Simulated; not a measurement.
# Timings for CH2BOZn: HF and r²SCAN

CH2BOZn (SMILES C=B[O][Zn]) has 6 atoms, and is taken here as neutral and with spin multiplicity 2. A run at the r²SCAN-D4/def2-SVP level (83 basis functions) took 2.4 s, on 2 threads of an Arm Neoverse V2. Every run below took under ten seconds.

Neighbour distances: Zn–O 2.11 Å, B–O 1.23 Å, B–C 1.44 Å, C–H 1.07 Å. Single points, computed with an electronic-structure code. Settings: unrestricted. Each one ran with 2 threads of an Arm Neoverse V2.
- r²SCAN-D4 (def2-SVP, 83 functions; no search from other starts): 2.4 s; energy −1918.31069 hartree
- HF (STO-3G, 35 functions): 4.2 s; energy −1894.22361 hartree

No ratio is drawn from the two times, since the runs differ in settings. ⟨S²⟩ of the unrestricted determinant reaches 2.80, against 0.75 for a pure spin state.

The r²SCAN-D4/def2-SVP run was launched with `dft run input.yaml --threads 2 --pin off --max-ram 4350MiB --events-out events.jsonl --progress --plain --runs-dir runs`.

Each time is the wall time of a single run on a shared host, where other jobs can slow it. The times of the program are those of a development build of December 2026. Unless noted, its times include a search for a lower state from other starts. The results hold for the settings shown, and need not be converged.
